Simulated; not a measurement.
# CBrSi2: results and run times by method

CBrSi2 has 4 atoms, and is taken here with a charge of −1 and with spin multiplicity 1. A run at the r²SCAN-D4/def2-SVPD level (109 basis functions) finished in 4.5 s, on 1 thread of an Arm Neoverse V2.

Neighbour distances: Si–C 1.75 to 1.76 Å. No bond of normal length joins CSi2 and Br, which come within 3.66 Å. Single points, run with an electronic-structure code. Each one ran with 1 thread of an Arm Neoverse V2.

| Method | Basis | Energy (hartree) | HOMO–LUMO gap (eV) | Wall time | Notes |
| --- | --- | --- | --- | --- | --- |
| r²SCAN-D4 | def2-SVPD (109 functions) | −3190.62866 | 1.47 | 4.5 s | no search from other starts |
| HF | STO-3G (41 functions) | −3152.93643 | – | 0.30 s |  |

No ratio is drawn from the two times, since the runs differ in settings.

The r²SCAN-D4/def2-SVPD run was launched with `dft run input.yaml --threads 1 --pin off --max-ram 2610MiB --events-out events.jsonl --progress --plain --runs-dir runs`.

Times are wall-clock times, each measured once on a host shared with other jobs, which makes it rough. The times of the program are those of a development build of December 2026. Unless noted, its times include a search for a lower state from other starts. The results hold for the settings shown, and need not be converged.
